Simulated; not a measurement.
# The cost of calculations on SnSi2NH3

SnSi2NH3 (SMILES N=[Si]=[Sn]=[SiH2]) has 7 atoms, and is taken here as neutral and with spin multiplicity 1. A run at the r²SCAN-D4/def2-SVP level (91 basis functions) finished in 1.6 s, on 1 thread of an Intel Xeon 6975P-C (Granite Rapids). Every run below took under ten seconds.

Neighbour distances: Sn–Si 2.43 to 2.45 Å, Si–N 1.60 Å, Si–H 1.47 Å, N–H 1.00 Å. Single points, computed with an electronic-structure code. Each run used 1 thread of an Intel Xeon 6975P-C (Granite Rapids).

| Method | Basis | Energy (hartree) | HOMO–LUMO gap (eV) | Wall time | Notes |
| --- | --- | --- | --- | --- | --- |
| r²SCAN-D4 | def2-SVP (91 functions) | −849.55079 | 2.05 | 1.6 s | no search from other starts; core potential |
| HF | STO-3G (53 functions) | −6589.79336 | – | 0.70 s |  |

No cost ratio is given, since the runs differ in settings.

The r²SCAN-D4/def2-SVP run was launched with `dft run input.yaml --threads 1 --pin off --max-ram 2610MiB --events-out events.jsonl --progress --plain --runs-dir runs`.

Times are wall-clock times, each measured once on a host shared with other jobs, which makes it rough. The program was a development build of December 2026, and later builds may differ in speed. Unless noted, its times include a search for a lower state from other starts. Results belong to these settings; their convergence is not shown here.
